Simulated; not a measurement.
# The cost of calculations on BH3O3

BH3O3 has 7 atoms, and is taken here as neutral and with spin multiplicity 1. A run at the B2PLYP/def2-TZVP level (142 basis functions) finished in 2.3 s, on 2 threads of an Arm Neoverse V2, building on an earlier run.

Neighbour distances: O–O 1.23 to 1.52 Å, B–O 1.42 Å, B–H 1.21 to 1.25 Å. Single points, run with an electronic-structure code. Settings: def2-TZVP (142 functions); no search from other starts; started from an earlier run. Each run used 2 threads of an Arm Neoverse V2.

| Method | Energy (hartree) | HOMO–LUMO gap (eV) | Dipole (D) | Wall time | Notes |
| --- | --- | --- | --- | --- | --- |
| PBE-D4 | −251.92907 | 0.97 | 0.28 | 1.3 s | also forces |
| r²SCAN-D4 | −252.04681 | 1.02 | – | 2.4 s |  |
| BHLYP-D4 | −251.95580 | 3.47 | – | 1.6 s |  |
| PBE0-D4 | −251.86543 | 2.25 | – | 1.4 s |  |
| B2PLYP | −251.99395 | – | – | 2.3 s | 4 frozen orbitals |

No ratio to PBE-D4 is drawn for the higher levels, since the runs differ in settings.

The B2PLYP run was launched with `dft run in.yaml --threads 2 --pin off --events-out ev --progress --plain --max-ram 4352MiB`.

Each time is the wall time of a single run on a host shared with other jobs, which makes it rough. The times of the program are those of a development build of December 2026. The results hold for the settings shown, and need not be converged.
